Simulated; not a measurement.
# Si2H2S at 2 levels of theory: results, times and hardware

Si2H2S (SMILES [Si]=S=[SiH2]) has 5 atoms, and is taken here as neutral and with spin multiplicity 3, which need not be its ground state. A run at the r²SCAN-D4/def2-SVP level (64 basis functions) took 3.3 s, on 1 thread of an Intel Xeon at 2.6 GHz (Ice Lake). Every run below took under ten seconds.

Neighbour distances: Si–S 2.11 to 2.27 Å, Si–H 1.45 Å. Single points, computed with an electronic-structure code. Settings: unrestricted. Hardware for each run: 1 thread of an Intel Xeon at 2.6 GHz (Ice Lake).
- r²SCAN-D4 (def2-SVP, 64 functions; no search from other starts): 3.3 s; energy −977.91500 hartree
- HF (STO-3G, 29 functions): 0.60 s; energy −965.44721 hartree

No cost ratio is given, since the runs differ in settings.

The r²SCAN-D4/def2-SVP run was launched with `dft run input.yaml --threads 1 --pin off --max-ram 2610MiB --events-out events.jsonl --progress --plain --runs-dir runs`.

Times are wall-clock times, each measured once on a host shared with other jobs, which makes it rough. The program was a development build of December 2026, and later builds may differ in speed. Unless noted, its times include a search for a lower state from other starts. Results belong to these settings; their convergence is not shown here.
